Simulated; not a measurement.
# How long does HSE06 take for Ba4Hf3ZrO12?

The system is a periodic cell of composition Ba4Hf3ZrO12. A run at the HSE06+SOC level (40 atoms, 1×1×1 k mesh) took 3.6 min, on one NVIDIA H100 GPU and 2 threads of an AMD EPYC 7R13 (Zen 3). Every run below took under five minutes.

Cell: 40 atoms, edges of 8.324 Å, angles of 90°, 14.42 Å³ per atom. Single point with forces, populations and analysis of states, run with an electronic-structure code. Settings: plane waves to 420 eV with fully relativistic PAW; a 1×1×1 k mesh; noncollinear spin. HSE06+SOC took 3.6 min on one NVIDIA H100 GPU and 2 threads of an AMD EPYC 7R13 (Zen 3). Result: gap 4.88 eV, largest force 0.123 eV/Å.

Starting cell: 40 atoms, edges of 8.330 Å, angles of 90°, 14.45 Å³ per atom. Relaxation of the atoms and part of the cell, computed with an electronic-structure code. Further output: populations. Settings: plane waves to 420 eV with PAW; a 1×1×1 shifted k mesh; no spin polarisation; symmetry off. PBEsol took 31 s on one NVIDIA H100 GPU and 2 threads of an AMD EPYC 7R13 (Zen 3). Result: relaxed volume 14.42 Å³/atom, gap 4.30 eV.

The HSE06+SOC run was launched with `dft run in.yaml --threads 2 --pin off --max-ram 20900MiB --runs-dir r --events-out ev --progress --plain --backend cuda --devices 0, --max-vram 18GiB`.

Each time is the wall time of a single run on a host shared with other jobs, which makes it rough. Other jobs may have used the GPU too. The program was a development build of December 2026, and later builds may differ in speed. With spin, its times can include a search for a lower state. Gaps are read on the k mesh, which can miss the band edges. The 1×1×1 mesh is coarse, and a denser one would cost more. Results belong to these settings; their convergence is not shown here.
